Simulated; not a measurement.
# What PBE and RPA@PBE cost for Mo5

Mo5 has 5 atoms, and is taken here with a charge of −1 and with spin multiplicity 2. A run at the RPA@PBE/def2-TZVPD level (200 basis functions) finished in 37 s, on 4 threads of an Intel Xeon Platinum 8259CL (Cascade Lake), building on an earlier run.

Neighbour distances: Mo–Mo 2.34 to 3.36 Å. Single points, run with an electronic-structure code. Settings: unrestricted; no search from other starts. Each run used 4 threads of an Intel Xeon Platinum 8259CL (Cascade Lake).

| Method | Basis | Energy (hartree) | Correlation energy (hartree) | Wall time | Notes |
| --- | --- | --- | --- | --- | --- |
| PBE-D4 | def2-TZVPD (200 functions) | −341.21475 | – | 56 s | core potential; started from an earlier run; also forces |
| r²SCAN-D4 | def2-TZVPD (200 functions) | −341.17035 | – | 43 s | core potential; started from an earlier run |
| HF | STO-3G (135 functions) | −19679.50035 | – | 22 s |  |
| BHLYP-D4 | def2-TZVPD (200 functions) | −340.26579 | – | 54 s | core potential; started from an earlier run |
| PBE0-D4 | def2-TZVPD (200 functions) | −340.89544 | – | 54 s | core potential; started from an earlier run |
| r²SCAN0-D4 | def2-TZVPD (200 functions) | −340.84358 | – | 94 s | core potential; started from an earlier run |
| PBE-QIDH | def2-TZVPD (200 functions) | −340.39042 | – | 34 s | no frozen orbitals; core potential; started from an earlier run |
| MP2 | def2-TZVPD (200 functions) | −339.41454 | −1.91423 | 29 s | no frozen orbitals; core potential; started from an earlier run |
| RPA@PBE | def2-TZVPD (200 functions) | −340.31226 | −3.31881 | 37 s | no frozen orbitals; core potential; started from an earlier run |

No ratio to PBE-D4/def2-TZVPD is drawn for the higher levels, since the runs differ in settings. The highest filled level lies above zero in at least one run, where the extra charge is then held only by the finite basis. ⟨S²⟩ of the unrestricted determinant reaches 10.86, against 0.75 for a pure spin state.

The RPA@PBE/def2-TZVPD run was launched with `dft run in.yaml --threads 4 --pin off --events-out ev --progress --plain --max-ram 4787MiB`.

Each time is the wall time of a single run on a host shared with other jobs, which makes it rough. The times of the program are those of a development build of December 2026. Results belong to these settings; their convergence is not shown here.
